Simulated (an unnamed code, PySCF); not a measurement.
# Timings for C5H10Se: r²SCAN and more

C5H10Se (SMILES [SeH]CC1CCC1) has 16 atoms, and is taken here as neutral and with spin multiplicity 1.

Neighbour distances: C–Se 1.98 Å, C–C 1.51 to 1.54 Å, Se–H 1.45 Å, C–H 1.09 Å. Single points, run with the unnamed code. Hardware for each run: 4 threads of an Arm Neoverse V2.
- r²SCAN-D4 (def2-SVP, 152 functions; no search from other starts): 2.4 s; energy −2597.50880 hartree
- HF (STO-3G, 53 functions): 0.22 s; energy −2566.40526 hartree

No cost ratio is given, since the runs differ in settings.

Neighbour distances: C–Se 1.98 Å, C–C 1.51 to 1.54 Å, Se–H 1.45 Å, C–H 1.09 Å. TDDFT calculation with polarisability, run with PySCF 2.14.0 (with in-house routines). Settings: def2-SVPD (221 functions); density fitting; PBE0 (6 singlets and 2 triplets). Result: lowest singlet excitation 4.92 eV, HOMO–LUMO gap 6.46 eV.

The r²SCAN-D4/def2-SVP run was launched with `dft run input.yaml --threads 4 --pin off --max-ram 7830MiB --events-out events.jsonl --progress --plain --runs-dir runs`.

Each time is the wall time of a single run on a host shared with other jobs, which makes it rough. The times of the unnamed code are those of a development build of December 2026. Unless noted, its times include a search for a lower state from other starts. The results hold for the settings shown, and need not be converged.
